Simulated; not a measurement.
# C2H5NSi: results and run times by method

C2H5NSi has 9 atoms, and is taken here as neutral and with spin multiplicity 1. A run at the CCSD(T)/def2-TZVPP level (205 basis functions) needed 74 s, on 2 threads of an Arm Neoverse V1. Every run below took under five minutes.

Neighbour distances include: Si–N 1.72 Å, Si–C 1.69 Å, C–N 1.26 Å, Si–H 1.49 Å. Single points, computed with an electronic-structure code. Settings: def2-TZVPP (205 functions). Each run used 2 threads of an Arm Neoverse V1.

| Method | Energy (hartree) | Correlation energy (hartree) | HOMO–LUMO gap (eV) | Wall time | Notes |
| --- | --- | --- | --- | --- | --- |
| PBE-D4 | −423.14635 | – | – | 2.4 s |  |
| r²SCAN-D4 | −423.35596 | – | – | 4.8 s |  |
| B3LYP-D4 | −423.50039 | – | – | 2.7 s |  |
| PBE0-D4 | −423.17894 | – | 4.63 | 3.0 s |  |
| ωB97M-V | −423.37928 | – | – | 10 s |  |
| CCSD(T) | −422.73281 | −0.70823 | – | 74 s | 8 frozen orbitals |

At the same numerical settings on the same kind of machine, r²SCAN-D4 took about 2.0 times as long as PBE-D4, ωB97M-V about 4.2 times and CCSD(T) about 31 times.

The CCSD(T) run was launched with `dft run in.yaml --threads 2 --pin off --events-out ev --progress --plain --max-ram 4352MiB`.

Times are wall-clock times, each measured once on a host shared with other jobs, which makes it rough. The program was a development build of December 2026, and later builds may differ in speed. Unless noted, its times include a search for a lower state from other starts. Results belong to these settings; their convergence is not shown here.
